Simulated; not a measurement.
# How long does r²SCAN take for Sb2TeO5?

The system is a periodic cell of composition Sb2TeO5. A run at the r²SCAN level (8 atoms, 8×6×6 k mesh) needed 1.7 min, on 1 thread of an Intel Xeon 6975P-C (Granite Rapids). Every run below took under ten minutes.

Cell: 8 atoms, space group P1, edges of 4.073, 6.067 and 6.443 Å, angles of 110.6°, 107.8° and 95.4°, 17.28 Å³ per atom. Single points with forces and stress, run with an electronic-structure code. Settings: an 8×6×6 k mesh; no spin polarisation. Each one ran with 1 thread of an Intel Xeon 6975P-C (Granite Rapids).
- PBE (plane waves to 420 eV with PAW; also bands on a path, DOS, Bader charges, populations and fields on a grid): 5.4 min; gap 1.11 eV, pressure 0.0 GPa, largest force 0.010 eV/Å
- r²SCAN (plane waves to 500 eV with PAW): 1.7 min; gap 1.46 eV, pressure −4.8 GPa, largest force 0.607 eV/Å

No cost ratio is given, since the runs differ in settings.

The r²SCAN run was launched with `dft run input.yaml --threads 1 --pin off --max-ram 2560MiB --backend cpu --events-out ev --progress --plain --runs-dir out`.

Each time is the wall time of a single run on a host shared with other jobs, which makes it rough. The program was a development build of December 2026, and later builds may differ in speed. Gaps are read on the k mesh, which can miss the band edges. The results hold for the settings shown, and need not be converged.
